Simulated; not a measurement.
# Timings for C8H14S3Zr: PBE, CCSD(T) and more

C8H14S3Zr has 26 atoms, and is taken here as neutral and with spin multiplicity 1. A run at the CCSD(T)/def2-SVP level (267 basis functions) took 8.5 s, on one NVIDIA H100 GPU and 2 threads of an AMD EPYC 7R13 (Zen 3), building on an earlier run. Every run below took under ten seconds.

Neighbour distances include: Zr–S 2.45 Å, Zr–C 2.51 to 2.53 Å, C–S 1.84 Å, C–C 1.42 to 1.43 Å. Single points, computed with an electronic-structure code. Settings: no search from other starts. Each one ran with one NVIDIA H100 GPU and 2 threads of an AMD EPYC 7R13 (Zen 3).

| Method | Basis | Energy (hartree) | Correlation energy (hartree) | HOMO–LUMO gap (eV) | Dipole (D) | Wall time | Notes |
| --- | --- | --- | --- | --- | --- | --- | --- |
| PBE-D4 | def2-SVP (267 functions) | −1553.57650 | – | 3.10 | – | 2.0 s | core potential; started from an earlier run |
| r²SCAN-D4 | def2-TZVP (483 functions) | −1554.99771 | – | 3.41 | – | 3.8 s | density fitting; core potential; started from an earlier run |
| HF | STO-3G (108 functions) | −4990.44001 | – | 11.49 | – | 1.4 s |  |
| HSE06 | STO-3G (108 functions) | −4995.02607 | – | – | 2.49 | 4.7 s | also forces |
| PBE0-D4 | def2-SVP (267 functions) | −1553.69377 | – | 4.91 | – | 2.0 s | core potential; started from an earlier run |
| PBE-QIDH | def2-TZVP (483 functions) | −1554.03443 | – | – | – | 3.6 s | 23 frozen orbitals; density fitting; core potential; started from an earlier run |
| MP2 | def2-TZVP (483 functions) | −1552.68117 | −2.17653 | – | – | 3.9 s | 23 frozen orbitals; core potential; started from an earlier run |
| RPA@PBE | def2-TZVP (483 functions) | −1553.84167 | −3.48203 | – | – | 8.5 s | 23 frozen orbitals; core potential; started from an earlier run |
| CCSD(T) | def2-SVP (267 functions) | −1551.70010 | −1.95271 | – | – | 8.5 s | 23 frozen orbitals; core potential; started from an earlier run |

No ratio to PBE-D4/def2-SVP is drawn for the higher levels, because of different settings or a start from an earlier run.

The CCSD(T)/def2-SVP run was launched with `dft run in.yaml --threads 2 --pin off --events-out ev --progress --plain --max-ram 22528MiB --backend cuda --devices 0, --max-vram 18GiB`.

Each time is the wall time of a single run on a host shared with other jobs, which makes it rough. Other jobs may have used the GPU too. The program was a development build of December 2026, and later builds may differ in speed. The results hold for the settings shown, and need not be converged.
